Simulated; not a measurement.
# How long does CCSD(T) take for Se3?

Se3 has 3 atoms, and is taken here with a charge of +1 and with spin multiplicity 2. A run at the CCSD(T)/def2-SVP level (96 basis functions) needed 9.5 s, on 4 threads of an Arm Neoverse V1, building on an earlier run. Every run below took under a minute.

Neighbour distances: Se–Se 2.18 Å. Single points, computed with an electronic-structure code. Settings: unrestricted; no search from other starts; started from an earlier run. Each one ran with 4 threads of an Arm Neoverse V1.

| Method | Basis | Energy (hartree) | Correlation energy (hartree) | Wall time | Notes |
| --- | --- | --- | --- | --- | --- |
| PBE-D4 | def2-TZVP (144 functions) | −7203.29466 | – | 3.0 s | also forces |
| r²SCAN-D4 | def2-TZVP (144 functions) | −7204.31957 | – | 16 s |  |
| HF | def2-TZVP (144 functions) | −7199.24280 | – | 4.0 s |  |
| BHLYP-D4 | def2-TZVP (144 functions) | −7204.30363 | – | 7.0 s |  |
| PBE0-D4 | def2-TZVP (144 functions) | −7203.49602 | – | 8.5 s |  |
| CCSD(T) | def2-SVP (96 functions) | −7199.02590 | −0.68666 | 9.5 s | 27 frozen orbitals |

No ratio to PBE-D4/def2-TZVP is drawn for the higher levels, since the runs differ in settings. ⟨S²⟩ of the unrestricted determinant reaches 1.60, against 0.75 for a pure spin state.

The CCSD(T)/def2-SVP run was launched with `dft run in.yaml --threads 4 --pin off --events-out ev --progress --plain --max-ram 3916MiB`.

Each time is the wall time of a single run on a host shared with other jobs, which makes it rough. The times of the program are those of a development build of December 2026. Results belong to these settings; their convergence is not shown here.
